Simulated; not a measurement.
# C2H5AlF at 6 levels of theory: results, times and hardware

C2H5AlF has 9 atoms, and is taken here with a charge of +1 and with spin multiplicity 1. A run at the CCSD(T)/def2-TZVPP level (205 basis functions) finished in 84 s, on 2 threads of an Arm Neoverse V2. Every run below took under five minutes.

Neighbour distances: Al–C 2.13 Å, C–F 1.28 Å, C–H 1.09 to 1.11 Å. No bond of normal length joins CH4 and CHAlF, which come within 2.25 Å. Single points, computed with an electronic-structure code. Settings: def2-TZVPP (205 functions). Each run used 2 threads of an Arm Neoverse V2.

| Method | Energy (hartree) | Correlation energy (hartree) | HOMO–LUMO gap (eV) | Wall time | Notes |
| --- | --- | --- | --- | --- | --- |
| PBE-D4 | −420.86106 | – | – | 2.7 s |  |
| r²SCAN-D4 | −421.07026 | – | – | 6.5 s |  |
| B3LYP-D4 | −421.23174 | – | – | 2.8 s |  |
| PBE0-D4 | −420.88400 | – | 2.91 | 3.1 s |  |
| ωB97M-V | −421.10587 | – | – | 11 s |  |
| CCSD(T) | −420.42728 | −0.70638 | – | 84 s | 8 frozen orbitals |

With matching settings and hardware, r²SCAN-D4 took about 2.4 times as long as PBE-D4, ωB97M-V about 3.9 times and CCSD(T) about 31 times.

The CCSD(T) run was launched with `dft run in.yaml --threads 2 --pin off --events-out ev --progress --plain --max-ram 4352MiB`.

Times are wall-clock times, each measured once on a host shared with other jobs, which makes it rough. The times of the program are those of a development build of December 2026. Unless noted, its times include a search for a lower state from other starts. Results belong to these settings; their convergence is not shown here.
